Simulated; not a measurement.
# BSiNH5: results and run times by method

BSiNH5 (SMILES B.[NH+]#[SiH]) has 8 atoms, and is taken here with a charge of +1 and with spin multiplicity 1. A run at the r²SCAN-D4/def2-SVP level (71 basis functions) needed 0.80 s, on 1 thread of an Intel Xeon 6975P-C (Granite Rapids). Every run below took under ten seconds.

Neighbour distances: Si–N 1.59 Å, Si–H 1.45 Å, N–H 1.02 Å, B–H 1.16 to 1.20 Å. No bond of normal length joins BH3 and SiNH2, which come within 2.07 Å. Single points, computed with an electronic-structure code. Hardware for each run: 1 thread of an Intel Xeon 6975P-C (Granite Rapids).

| Method | Basis | Energy (hartree) | HOMO–LUMO gap (eV) | Wall time | Notes |
| --- | --- | --- | --- | --- | --- |
| r²SCAN-D4 | def2-SVP (71 functions) | −371.43664 | 4.14 | 0.80 s | no search from other starts |
| HF | STO-3G (24 functions) | −366.24455 | – | 0.08 s |  |

No ratio is drawn from the two times, since the runs differ in settings.

The r²SCAN-D4/def2-SVP run was launched with `dft run input.yaml --threads 1 --pin off --max-ram 2610MiB --events-out events.jsonl --progress --plain --runs-dir runs`.

Times are wall-clock times, each measured once on a host shared with other jobs, which makes it rough. The program was a development build of December 2026, and later builds may differ in speed. Unless noted, its times include a search for a lower state from other starts. Results belong to these settings; their convergence is not shown here.
